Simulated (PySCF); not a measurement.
# Timings for C20H19OP: KT3 and PBE0

C20H19OP (SMILES O=P1(c2ccccc2)C(C2=CCCCC2)=Cc2ccccc21) has 41 atoms, and is taken here as neutral and with spin multiplicity 1. An NMR calculation at the PBE0/pcSseg-2 level (1065 basis functions) finished in 5.8 min in PySCF, on 4 threads of an Arm Neoverse N1. Every run below took under ten minutes.

Neighbour distances: P–O 1.50 Å, C–P 1.82 to 1.84 Å, C–C 1.35 to 1.53 Å, C–H 1.09 to 1.11 Å. NMR calculations, computed with PySCF 2.14.0 (with in-house routines). Settings: pcSseg-2 (1065 functions); density fitting. Each run used 4 threads of an Arm Neoverse N1.

| Method | Mean C shielding (ppm) | Mean H shielding (ppm) | HOMO–LUMO gap (eV) | Wall time |
| --- | --- | --- | --- | --- |
| KT3 | 70.7 | 26.35 | 2.70 | 2.9 min |
| PBE0 | 64.4 | 26.11 | 4.35 | 5.8 min |

No ratio is drawn from the two times, since the runs differ in settings.

Each time is the wall time of a single run on a host shared with other jobs, which makes it rough. Results belong to these settings; their convergence is not shown here.
